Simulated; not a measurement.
# What PBE and CCSDTQ cost for ZnH

ZnH has 2 atoms, and is taken here as neutral and with spin multiplicity 4, which need not be its ground state. A run at the CCSDTQ/def2-SVP level (36 basis functions) needed 65 s, on one NVIDIA H100 GPU and 2 threads of an AMD EPYC 7R13 (Zen 3). Every run below took under five minutes.

Neighbour distances: Zn–H 1.62 Å. Single points, run with an electronic-structure code. Settings: def2-SVP (36 functions).

| Method | Energy (hartree) | Correlation energy (hartree) | Dipole (D) | Wall time | Hardware | Notes |
| --- | --- | --- | --- | --- | --- | --- |
| LDA | −1776.48178 | – | – | 0.70 s | 1 thread, AMD EPYC 7R13 (Zen 3) | unrestricted |
| PBE | −1779.13458 | – | – | 0.85 s | 1 thread, AMD EPYC 7R13 (Zen 3) | unrestricted |
| r²SCAN | −1779.40608 | – | 1.70 | 1.9 s | 1 thread, AMD EPYC 7R13 (Zen 3) | unrestricted; also forces |
| HF | −1777.86480 | – | – | 0.39 s | 1 thread, AMD EPYC 7R13 (Zen 3) | unrestricted |
| B3LYP | −1779.45911 | – | – | 1.2 s | 1 thread, AMD EPYC 7R13 (Zen 3) | unrestricted |
| PBE0 | −1779.16753 | – | 1.84 | 1.0 s | 1 thread, AMD EPYC 7R13 (Zen 3) | unrestricted; also forces |
| ωB97M-V | −1779.30188 | – | 1.85 | 3.8 s | 1 thread, AMD EPYC 7R13 (Zen 3) | unrestricted; also forces |
| B2PLYP | −1779.07282 | – | – | 0.94 s | 1 thread, AMD EPYC 7R13 (Zen 3) | 9 frozen orbitals; unrestricted |
| RPA@PBE | −1778.20927 | −0.36532 | – | 1.2 s | 1 thread, AMD EPYC 7R13 (Zen 3) | 9 frozen orbitals; unrestricted |
| SC-NEVPT2(11,11) | −1778.11186 | – | – | 42 s | 1 × NVIDIA H100 + 2 threads, AMD EPYC 7R13 (Zen 3) | frozen core; restricted open-shell |
| CCSD(T) | −1778.12402 | −0.25921 | – | 3.5 s | 1 thread, AMD EPYC 7R13 (Zen 3) | 9 frozen orbitals; unrestricted; also forces |
| CCSDT(Q) | −1778.12270 | −0.25789 | – | 12 s | 1 thread, AMD EPYC 7R13 (Zen 3) | 9 frozen orbitals; unrestricted |
| CCSDTQ | −1778.12306 | −0.25826 | – | 65 s | 1 × NVIDIA H100 + 2 threads, AMD EPYC 7R13 (Zen 3) | 9 frozen orbitals; unrestricted |

No ratio to PBE is drawn for the higher levels, because of different hardware or settings or searches for a lower state. CCSDTQ lies 0.96 millihartree above CCSD(T).

Neighbour distances at the start: Zn–H 0.70 Å. Geometry optimisation, run with an electronic-structure code. Settings: def2-SVP (36 functions); unrestricted. PBE0 took 12 s on one NVIDIA H100 GPU and 1 thread of an AMD EPYC 7R13 (Zen 3). Result: energy −1779.19808 hartree, dipole 0.02 D.

The CCSDTQ run was launched with `dft run in.yaml --threads 2 --pin off --events-out ev --progress --plain --max-ram 24576MiB --backend cuda --devices 0, --max-vram 18GiB`.

Each time is the wall time of a single run on a shared host, where other jobs can slow it. Other jobs may have used the GPU too. The times of the program are those of a development build of December 2026. Unless noted, its times include a search for a lower state from other starts. Results belong to these settings; their convergence is not shown here.
